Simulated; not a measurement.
# The cost of calculations on C5H5ClO2

C5H5ClO2 (SMILES COc1cocc1Cl) has 13 atoms, and is taken here as neutral and with spin multiplicity 1. A run at the CCSD(T)/def2-SVP level (141 basis functions) needed 74 s, on 2 threads of an Arm Neoverse V1. Every run below took under five minutes.

Neighbour distances: C–Cl 1.71 Å, C–O 1.33 to 1.40 Å, C–C 1.36 to 1.43 Å, C–H 1.09 to 1.10 Å. Single points, run with an electronic-structure code. Hardware for each run: 2 threads of an Arm Neoverse V1.

| Method | Basis | Energy (hartree) | Correlation energy (hartree) | Wall time | Notes |
| --- | --- | --- | --- | --- | --- |
| MP2 | def2-TZVPP (329 functions) | −803.01157 | −1.45165 | 22 s | 12 frozen orbitals |
| CCSD(T) | def2-SVP (141 functions) | −802.24968 | −1.24439 | 74 s | 12 frozen orbitals |

No cost ratio is given, since the runs differ in settings.

Another geometry was used too. Neighbour distances: C–Cl 1.71 Å, C–O 1.34 to 1.41 Å, C–C 1.36 to 1.43 Å, C–H 1.07 to 1.09 Å. Single point, run with an electronic-structure code. Settings: def2-SVP (141 functions); no search from other starts. r²SCAN-D4 took 4.2 s on 2 threads of an Arm Neoverse V1. Result: energy −803.52197 hartree, HOMO–LUMO gap 5.07 eV.

The CCSD(T)/def2-SVP run was launched with `dft run input.yaml --threads 2 --pin off --max-ram 5220MiB --events-out events.jsonl --progress --plain --runs-dir runs`.

Each time is the wall time of a single run on a shared host, where other jobs can slow it. The times of the program are those of a development build of December 2026. Unless noted, its times include a search for a lower state from other starts. Results belong to these settings; their convergence is not shown here.
